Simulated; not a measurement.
# What PBEsol and r²SCAN cost for K2IBr

The system is a periodic cell of composition K2IBr. A run at the r²SCAN level (64 atoms, 1×1×1 shifted k mesh) took 11 s, on one NVIDIA GB300 GPU and 8 threads of an Arm Neoverse V2.

Cell: 64 atoms, space group P1, edges of 13.581 Å, angles of 90°, 39.14 Å³ per atom. Single point with forces, populations and analysis of states, run with an electronic-structure code. Settings: plane waves to 500 eV with PAW; a 1×1×1 shifted k mesh; no spin polarisation; symmetry off. r²SCAN took 11 s on one NVIDIA GB300 GPU and 8 threads of an Arm Neoverse V2. Result: gap 5.02 eV, largest force 0.022 eV/Å.

Starting cell: 64 atoms, space group P1, edges of 13.550 Å, angles of 90°, 38.87 Å³ per atom. Relaxation of the atoms and part of the cell, computed with an electronic-structure code. Further output: populations. Settings: plane waves to 420 eV with PAW; a 1×1×1 shifted k mesh; no spin polarisation; symmetry off. PBEsol took 14 s on one NVIDIA GB300 GPU and 8 threads of an Arm Neoverse V2. Result: relaxed volume 39.14 Å³/atom, gap 4.27 eV.

The r²SCAN run was launched with `dft run in.yaml --threads 8 --pin off --max-ram 118750MiB --runs-dir r --events-out ev --progress --plain --backend cuda --devices 0,`.

Times are wall-clock times, each measured once on a shared host, where other jobs can slow it. Other jobs may have used the GPU too. The program was a development build of December 2026, and later builds may differ in speed. Gaps are read on the k mesh, which can miss the band edges. Results belong to these settings; their convergence is not shown here.
